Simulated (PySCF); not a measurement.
# Timings for C6H5NSe: CAM-B3LYP and PBE0

C6H5NSe (SMILES CC#Cc1cn[se]c1) has 13 atoms, and is taken here as neutral and with spin multiplicity 1. An NMR calculation at the PBE0/def2-SVPD level (221 basis functions) took 54 s in PySCF, on 1 thread of an Arm Neoverse N1. Every run below took under a minute.

Neighbour distances include: N–Se 1.78 Å, C–Se 1.84 Å, C–N 1.30 Å, C–C 1.20 to 1.44 Å. NMR calculations, run with PySCF 2.14.0 (with in-house routines). Settings: density fitting. Hardware for each run: 1 thread of an Arm Neoverse N1.

| Method | Basis | Mean C shielding (ppm) | Mean H shielding (ppm) | HOMO–LUMO gap (eV) | Wall time | Notes |
| --- | --- | --- | --- | --- | --- | --- |
| CAM-B3LYP | pcSseg-1 (185 functions) | 75.0 | 26.75 | 7.60 | 58 s | continuum solvent, chloroform; also field gradients |
| PBE0 | def2-SVPD (221 functions) | 94.5 | 26.89 | 5.29 | 54 s | continuum solvent, benzene |

No ratio is drawn from the two times, since the runs differ in settings.

Each time is the wall time of a single run on a host shared with other jobs, which makes it rough. Results belong to these settings; their convergence is not shown here.
